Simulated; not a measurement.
# The cost of calculations on Rb2MnTe2

The system is a crystal of composition Rb2MnTe2. A run at the r²SCAN level (10 atoms, 4×4×4 k mesh) took 76 s, on 4 threads of an AMD EPYC 9R45 (Zen 5). Every run below took under five minutes.

Cell: 10 atoms, space group Ibam, edges of 8.945 Å, angles of 129.2°, 70.9° and 134°, 39.08 Å³ per atom. Single points with forces and stress, computed with an electronic-structure code. Settings: a 4×4×4 k mesh.
- PBE+U (plane waves to 420 eV with PAW; U = 2 eV on Mn; spin-polarised; also populations): 32 s on 8 threads of an Arm Neoverse V1; gap 2.30 eV, pressure 0.9 GPa, largest force 0.049 eV/Å
- PBEsol+U (plane waves to 420 eV with PAW; U = 7 eV on Mn; spin-polarised; total moment held; also populations): 11 s on 8 threads of an Arm Neoverse V2; no gap, pressure −1.3 GPa, largest force 0.704 eV/Å
- r²SCAN (plane waves to 500 eV with PAW (an earlier set); no spin polarisation): 76 s on 4 threads of an AMD EPYC 9R45 (Zen 5); no gap, pressure −2.5 GPa, largest force 1.431 eV/Å

No ratio to PBE+U is drawn for r²SCAN, since the runs differ in hardware and settings.

The r²SCAN run was launched with `dft run input.yaml --threads 4 --pin off --max-ram 10240MiB --backend cpu --events-out ev --progress --plain --runs-dir out`.

Each time is the wall time of a single run on a shared host, where other jobs can slow it. The program was a development build of December 2026, and later builds may differ in speed. Gaps are read on the k mesh, which can miss the band edges. Results belong to these settings; their convergence is not shown here.
